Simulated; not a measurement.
KGeCl3 at 3 levels of theory: results, times and hardware

The system is a crystal of composition KGeCl3. A run at the HSE06 level (5 atoms, 4×4×4 k mesh) took 56 s, on 4 threads of an Arm Neoverse V1.

Cell: 5 atoms, space group Pm-3m, edges of 5.217 Å, angles of 90°, 28.41 Å³ per atom. Single points with forces and stress, run with an electronic-structure code. Settings: a 4×4×4 k mesh; no spin polarisation.

Method  Basis        Gap (eV)  Pressure (GPa)  Wall time  Hardware                    Notes
PBE     PAW, 420 eV  0.72      1.0             0.83 s     4 threads, Arm Neoverse V2
r²SCAN  PAW, 500 eV  0.84      0.0             6.8 s      2 threads, Arm Neoverse N1
HSE06   PAW, 420 eV  1.26      0.5             56 s       4 threads, Arm Neoverse V1  also bands on a path

No ratio to PBE is drawn for r²SCAN or HSE06, since the runs differ in hardware and settings. From PBE to HSE06 the gap goes from 0.72 to 1.26 eV.

The HSE06 run was launched with:
    dft run input.yaml --threads 4 --pin off --max-ram 4608MiB --backend cpu --events-out ev --progress --plain --runs-dir out

Each time is the wall time of a single run on a shared host, where other jobs can slow it. The times of the program are those of a development build of December 2026. Gaps are read on the k mesh, which can miss the band edges. The results hold for the settings shown, and need not be converged.
